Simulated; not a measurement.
# Timings for BeAlBSiH4: HF and r²SCAN

BeAlBSiH4 has 8 atoms, and is taken here as neutral and with spin multiplicity 1. A run at the r²SCAN-D4/def2-SVP level (79 basis functions) finished in 2.3 s, on 1 thread of an Arm Neoverse V2. Every run below took under ten seconds.

Neighbour distances include: Al–Si 2.47 Å, B–Si 1.93 Å, Al–B 2.15 Å, Be–Al 2.46 Å. Single points, run with an electronic-structure code. Each run used 1 thread of an Arm Neoverse V2.

| Method | Basis | Energy (hartree) | Wall time | Notes |
| --- | --- | --- | --- | --- |
| r²SCAN-D4 | def2-SVP (79 functions) | −573.51791 | 2.3 s | no search from other starts |
| HF | STO-3G (32 functions) | −565.61696 | 0.16 s |  |

No ratio is drawn from the two times, since the runs differ in settings.

The r²SCAN-D4/def2-SVP run was launched with `dft run input.yaml --threads 1 --pin off --max-ram 2610MiB --events-out events.jsonl --progress --plain --runs-dir runs`.

Each time is the wall time of a single run on a host shared with other jobs, which makes it rough. The times of the program are those of a development build of December 2026. Unless noted, its times include a search for a lower state from other starts. The results hold for the settings shown, and need not be converged.
